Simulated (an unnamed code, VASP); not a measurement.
# CaAl2SiH4O8 at 2 levels of theory: results, times and hardware

The system is a periodic cell of composition CaAl2SiH4O8. A run at the r²SCAN level (32 atoms, 6×6×6 k mesh) finished in 14 min in VASP, on one NVIDIA H100 GPU and 4 MPI ranks on an AMD EPYC 7R13 (Zen 3).

Cell: 32 atoms, space group I4_1/a, edges of 12.153 Å, angles of 156.5°, 156.5° and 33.5°, 8.92 Å³ per atom. Single point with forces, stress and field gradients, run with VASP 6.6.1. Settings: plane waves to 580 eV with PAW (Al, Ca_sv, H, O, Si); a 6×6×6 k mesh; no spin polarisation. r²SCAN took 14 min on one NVIDIA H100 GPU and 4 MPI ranks on an AMD EPYC 7R13 (Zen 3). Result: gap 5.49 eV, pressure −2.7 GPa, largest force 0.309 eV/Å.

The time of r²SCAN includes a first step with PBE, which took 6.7 min. A busy host probably lengthened the run of r²SCAN.

Starting cell: 32 atoms, space group I4_1/a, edges of 12.153 Å, angles of 156.5°, 156.5° and 33.5°, 8.92 Å³ per atom. Relaxation of the atoms, computed with the unnamed code. Further output: populations, fields on a grid and field gradients. Settings: plane waves to 420 eV with PAW; a 6×6×6 k mesh; no spin polarisation. PBE result: gap 4.86 eV.

Each step of the r²SCAN run was launched with `mpirun -np 4 vasp_std > vasp.out`.

Each time is the wall time of a single run on a shared host, where other jobs can slow it. Other jobs may have used the GPU too. The unnamed code was a development build of December 2026. Gaps are read on the k mesh, which can miss the band edges. Results belong to these settings; their convergence is not shown here.
